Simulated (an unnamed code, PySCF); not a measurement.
# The cost of calculations on C4H6N2SSi

C4H6N2SSi (SMILES C=Cc1nnsc1[SiH3]) has 14 atoms, and is taken here as neutral and with spin multiplicity 1.

Neighbour distances include: N–S 1.67 Å, C–S 1.72 Å, Si–C 1.88 Å, N–N 1.25 Å. Single points, run with the unnamed code. Each one ran with 4 threads of an Arm Neoverse V1.
- r²SCAN-D4 (def2-SVP, 150 functions; no search from other starts): 2.6 s; energy −952.54597 hartree
- HF (STO-3G, 54 functions): 0.26 s; energy −939.30198 hartree

No ratio is drawn from the two times, since the runs differ in settings.

Neighbour distances include: N–S 1.67 Å, C–S 1.72 Å, Si–C 1.88 Å, N–N 1.25 Å. NMR calculation with field gradients, computed with PySCF 2.14.0 (with in-house routines). Settings: pcSseg-1 (180 functions); density fitting; PBE0. Result: mean C shielding 43.1 ppm, mean H shielding 25.82 ppm, HOMO–LUMO gap 5.31 eV.

The r²SCAN-D4/def2-SVP run was launched with `dft run input.yaml --threads 4 --pin off --max-ram 7830MiB --events-out events.jsonl --progress --plain --runs-dir runs`.

Each time is the wall time of a single run on a shared host, where other jobs can slow it. The times of the unnamed code are those of a development build of December 2026. Unless noted, its times include a search for a lower state from other starts. The results hold for the settings shown, and need not be converged.
